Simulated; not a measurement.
# What PBE and r²SCAN cost for CsAgN2O6

The system is a crystal of composition CsAgN2O6. A run at the r²SCAN level (20 atoms, 5×5×5 k mesh) needed 2.6 min, on 1 thread of an Intel Xeon Platinum 8488C (Sapphire Rapids). Every run below took under ten minutes.

Starting cell: 20 atoms, space group C2/m, edges of 10.591, 10.591 and 5.288 Å, angles of 93.1°, 93.1° and 30.6°, 15.08 Å³ per atom. Relaxation of the atoms, run with an electronic-structure code. Further output: populations, fields on a grid and field gradients. Settings: plane waves to 420 eV with PAW; a 5×5×5 k mesh; no spin polarisation. PBE took 7.5 min on 1 thread of an Intel Xeon Platinum 8488C (Sapphire Rapids). Result: gap 2.60 eV.

Cell: 20 atoms, space group C2/m, edges of 10.591, 10.591 and 5.288 Å, angles of 93.1°, 93.1° and 30.6°, 15.08 Å³ per atom. Single point with forces, stress, populations and field gradients, computed with an electronic-structure code. Settings: plane waves to 500 eV with PAW; a 5×5×5 k mesh; no spin polarisation. r²SCAN took 2.6 min on 1 thread of an Intel Xeon Platinum 8488C (Sapphire Rapids). Result: gap 2.96 eV, pressure −0.6 GPa, largest force 0.640 eV/Å.

The forces show that the atoms are well away from equilibrium.

The r²SCAN run was launched with `dft run input.yaml --threads 1 --pin off --max-ram 3072MiB --backend cpu --events-out ev --progress --plain --runs-dir out`.

Each time is the wall time of a single run on a shared host, where other jobs can slow it. The times of the program are those of a development build of December 2026. Gaps are read on the k mesh, which can miss the band edges. The results hold for the settings shown, and need not be converged.
